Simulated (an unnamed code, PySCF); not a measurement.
# C4H5P: results and run times by method

C4H5P (SMILES C=CCC#P) has 10 atoms, and is taken here as neutral and with spin multiplicity 1.

Neighbour distances: C–P 1.55 Å, C–C 1.32 to 1.50 Å, C–H 1.08 to 1.10 Å. Single points, computed with the unnamed code. Each run used 2 threads of an Intel Xeon at 2.7 GHz.
- r²SCAN-D4 (def2-SVP, 99 functions; no search from other starts): 1.2 s; energy −496.36477 hartree
- HF (STO-3G, 34 functions): 0.18 s; energy −489.31426 hartree

No ratio is drawn from the two times, since the runs differ in settings.

Neighbour distances: C–P 1.55 Å, C–C 1.32 to 1.50 Å, C–H 1.08 to 1.10 Å. NMR calculation with field gradients, computed with PySCF 2.14.0 (with in-house routines). Settings: pcSseg-1 (117 functions); density fitting; PBE0. Result: mean C shielding 64.6 ppm, mean H shielding 26.97 ppm, HOMO–LUMO gap 6.33 eV.

The r²SCAN-D4/def2-SVP run was launched with `dft run input.yaml --threads 2 --pin off --max-ram 4350MiB --events-out events.jsonl --progress --plain --runs-dir runs`.

Times are wall-clock times, each measured once on a shared host, where other jobs can slow it. The unnamed code was a development build of December 2026, and later builds may differ in speed. Unless noted, its times include a search for a lower state from other starts. The results hold for the settings shown, and need not be converged.
